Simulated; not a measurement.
# CH6GaInO at 2 levels of theory: results, times and hardware

CH6GaInO has 10 atoms, and is taken here with a charge of +1 and with spin multiplicity 2. A run at the B97/ANO-RCC-VTZP level (255 basis functions) needed 8.1 min, on 4 threads of an Arm Neoverse V1.

Neighbour distances include: In–O 1.98 Å, Ga–O 1.78 Å, Ga–C 1.97 Å, In–H 1.71 to 1.72 Å. Single point with forces, run with an electronic-structure code. Settings: ANO-RCC-VTZP (255 functions); unrestricted. B97 took 8.1 min on 4 threads of an Arm Neoverse V1. Result: energy −7941.28974 hartree.

Another geometry was used too. Neighbour distances include: In–O 2.13 Å, Ga–O 1.78 Å, Ga–C 2.11 Å, In–H 1.72 to 1.73 Å. The geometry need not be a minimum. Single point, computed with an electronic-structure code. Settings: ANO-RCC-VTZP (255 functions); unrestricted. revPBE took 2.1 min on 4 threads of an Arm Neoverse V1. Result: energy −7941.20806 hartree.

The B97 run was launched with `dft run in.yaml --threads 4 --pin off --events-out ev --progress --plain --max-ram 10444MiB`.

Each time is the wall time of a single run on a host shared with other jobs, which makes it rough. The program was a development build of December 2026, and later builds may differ in speed. Unless noted, its times include a search for a lower state from other starts. The results hold for the settings shown, and need not be converged.
